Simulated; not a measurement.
# What r²SCAN and PBE0 cost for C3H10AlFO

C3H10AlFO (SMILES CC[O+](C)[AlH2-][F]) has 16 atoms, and is taken here as neutral and with spin multiplicity 3, which need not be its ground state. A run at the PBE0/def2-SVPD level (210 basis functions) finished in 17 s, on 4 threads of an Arm Neoverse V1. Every run below took under a minute.

Neighbour distances include: Al–F 1.70 Å, Al–O 1.96 Å, C–O 1.43 to 1.45 Å, C–C 1.51 Å. Single point, computed with an electronic-structure code. Settings: def2-SVPD (210 functions); unrestricted. PBE0 took 17 s on 4 threads of an Arm Neoverse V1. Result: energy −536.95113 hartree.

Another geometry was used too. Neighbour distances include: Al–F 1.66 Å, Al–O 1.91 Å, C–O 1.41 to 1.42 Å, C–C 1.52 Å. Single point, computed with an electronic-structure code. Settings: def2-SVP (138 functions); unrestricted; no search from other starts. r²SCAN-D4 took 4.5 s on 4 threads of an Arm Neoverse V1. Result: energy −537.17375 hartree.

The PBE0/def2-SVPD run was launched with `dft run input.yaml --threads 4 --pin off --max-ram 7830MiB --events-out events.jsonl --progress --plain --runs-dir runs`.

Each time is the wall time of a single run on a host shared with other jobs, which makes it rough. The times of the program are those of a development build of December 2026. Unless noted, its times include a search for a lower state from other starts. Results belong to these settings; their convergence is not shown here.
